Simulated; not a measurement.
# What HF and r²SCAN cost for GeSbH2O

GeSbH2O (SMILES [O]1[GeH2][Sb]1) has 5 atoms, and is taken here as neutral and with spin multiplicity 2. A run at the r²SCAN-D4/def2-SVP level (82 basis functions) took 2.0 s, on 1 thread of an AMD EPYC 9R45 (Zen 5). Every run below took under ten seconds.

Neighbour distances: Ge–Sb 2.56 Å, Sb–O 1.94 Å, Ge–O 1.91 Å, Ge–H 1.54 Å. Single points, computed with an electronic-structure code. Settings: unrestricted. Each run used 1 thread of an AMD EPYC 9R45 (Zen 5).
- r²SCAN-D4 (def2-SVP, 82 functions; no search from other starts; core potential): 2.0 s; energy −2393.37340 hartree
- HF (STO-3G, 52 functions): 2.8 s; energy −8378.07700 hartree

No ratio is drawn from the two times, since the runs differ in settings. ⟨S²⟩ of the unrestricted determinant reaches 0.99, against 0.75 for a pure spin state.

The r²SCAN-D4/def2-SVP run was launched with `dft run input.yaml --threads 1 --pin off --max-ram 2610MiB --events-out events.jsonl --progress --plain --runs-dir runs`.

Each time is the wall time of a single run on a host shared with other jobs, which makes it rough. The program was a development build of December 2026, and later builds may differ in speed. Unless noted, its times include a search for a lower state from other starts. The results hold for the settings shown, and need not be converged.
